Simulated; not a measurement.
# CH3AlBF at 11 levels of theory: results, times and hardware

CH3AlBF (SMILES [F][Al]1[BH][CH2]1) has 7 atoms, and is taken here as neutral and with spin multiplicity 1. A run at the CCSD(T)/def2-TZVPP level (177 basis functions) needed 29 s, on 2 threads of an Arm Neoverse V1. Every run below took under a minute.

Neighbour distances include: Al–F 1.65 Å, Al–C 2.18 Å, Al–B 1.96 Å, B–C 1.46 Å. Single points, computed with an electronic-structure code. Hardware for each run: 2 threads of an Arm Neoverse V1.

| Method | Basis | Energy (hartree) | Correlation energy (hartree) | HOMO–LUMO gap (eV) | Dipole (D) | Wall time | Notes |
| --- | --- | --- | --- | --- | --- | --- | --- |
| LDA | def2-TZVPP (177 functions) | −404.77755 | – | 3.71 | – | 1.1 s |  |
| BLYP-D4 | def2-TZVPP (177 functions) | −407.09608 | – | 3.72 | – | 1.8 s |  |
| B97M-V | def2-TZVPP (177 functions) | −407.03810 | – | 4.19 | – | 8.0 s |  |
| r²SCAN-D4 | def2-TZVPP (177 functions) | −407.01079 | – | 4.21 | 0.51 | 4.3 s | also forces |
| HSE06-D4 | def2-TZVPP (177 functions) | −406.81112 | – | 4.88 | – | 2.7 s |  |
| PBE0-D4 | def2-TZVPP (177 functions) | −406.82558 | – | 5.65 | – | 2.4 s |  |
| ωB97X-V | def2-TZVPP (177 functions) | −407.02152 | – | 9.83 | – | 7.0 s |  |
| B2PLYP | def2-TZVPP (177 functions) | −406.88807 | – | – | – | 4.0 s | 8 frozen orbitals |
| MP2 | def2-QZVPP (331 functions) | −406.38840 | −0.64567 | – | – | 13 s | 8 frozen orbitals |
| RPA@PBE | def2-TZVPP (177 functions) | −406.65730 | −0.97299 | – | – | 4.8 s | 8 frozen orbitals |
| CCSD(T) | def2-TZVPP (177 functions) | −406.37530 | −0.64737 | – | – | 29 s | 8 frozen orbitals |

On like hardware and at like settings, B2PLYP/def2-TZVPP took about 3.8 times as long as LDA/def2-TZVPP, RPA@PBE/def2-TZVPP about 4.6 times and CCSD(T)/def2-TZVPP about 28 times. No ratio to LDA/def2-TZVPP is drawn for r²SCAN-D4/def2-TZVPP or MP2/def2-QZVPP, since the runs differ in settings.

The CCSD(T)/def2-TZVPP run was launched with `dft run in.yaml --threads 2 --pin off --events-out ev --progress --plain --max-ram 4352MiB`.

Each time is the wall time of a single run on a shared host, where other jobs can slow it. The times of the program are those of a development build of December 2026. Unless noted, its times include a search for a lower state from other starts. Results belong to these settings; their convergence is not shown here.
